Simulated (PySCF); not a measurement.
# C5H10OSi: results and run times by method

C5H10OSi (SMILES CC#C[SiH](O)CC) has 17 atoms, and is taken here as neutral and with spin multiplicity 1. An NMR calculation at the PBE0/pcSseg-1 level (176 basis functions) finished in 21 s in PySCF, on 1 thread of an Arm Neoverse V2. Every run below took under a minute.

Neighbour distances include: Si–O 1.67 Å, Si–C 1.84 to 1.87 Å, C–C 1.22 to 1.53 Å, Si–H 1.50 Å. NMR calculations, run with PySCF 2.14.0 (with in-house routines). Settings: pcSseg-1 (176 functions); density fitting. Each run used 1 thread of an Arm Neoverse V2.
- CAM-B3LYP: 28 s; mean C shielding 138.3 ppm, mean H shielding 29.74 ppm, HOMO–LUMO gap 10.04 eV
- PBE0 (continuum solvent, water): 21 s; mean C shielding 140.3 ppm, mean H shielding 29.46 ppm, HOMO–LUMO gap 7.68 eV

No ratio is drawn from the two times, since the runs differ in settings.

Each time is the wall time of a single run on a shared host, where other jobs can slow it. The results hold for the settings shown, and need not be converged.
